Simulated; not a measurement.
# How long does r²SCAN take for Sr3RuO?

The system is a crystal of composition Sr3RuO. A run at the r²SCAN level (10 atoms, 6×6×6 k mesh) finished in 4.2 min, on 1 thread of an AMD EPYC 7R43 (Zen 3). Every run below took under ten minutes.

Cell: 10 atoms, space group I4/mcm, edges of 7.063 Å, angles of 120.4°, 120.4° and 89.3°, 24.75 Å³ per atom. Single points with forces, stress and populations, computed with an electronic-structure code. Settings: a 6×6×6 k mesh; spin-polarised. Each run used 1 thread of an AMD EPYC 7R43 (Zen 3).
- PBE (plane waves to 420 eV with PAW; also bands on a path, DOS, Bader charges and fields on a grid): 6.4 min; no gap, pressure 0.0 GPa, largest force 0.002 eV/Å, net moment 0.52 μB
- r²SCAN (plane waves to 500 eV with PAW): 4.2 min; no gap, pressure −0.4 GPa, largest force 0.022 eV/Å, net moment 0.64 μB

No cost ratio is given, since the runs differ in settings.

The r²SCAN run was launched with `dft run input.yaml --threads 1 --pin off --max-ram 2560MiB --backend cpu --events-out ev --progress --plain --runs-dir out`.

Each time is the wall time of a single run on a shared host, where other jobs can slow it. The times of the program are those of a development build of December 2026. With spin, its times can include a search for a lower state. Some runs may not have reached the lowest state. The results hold for the settings shown, and need not be converged.
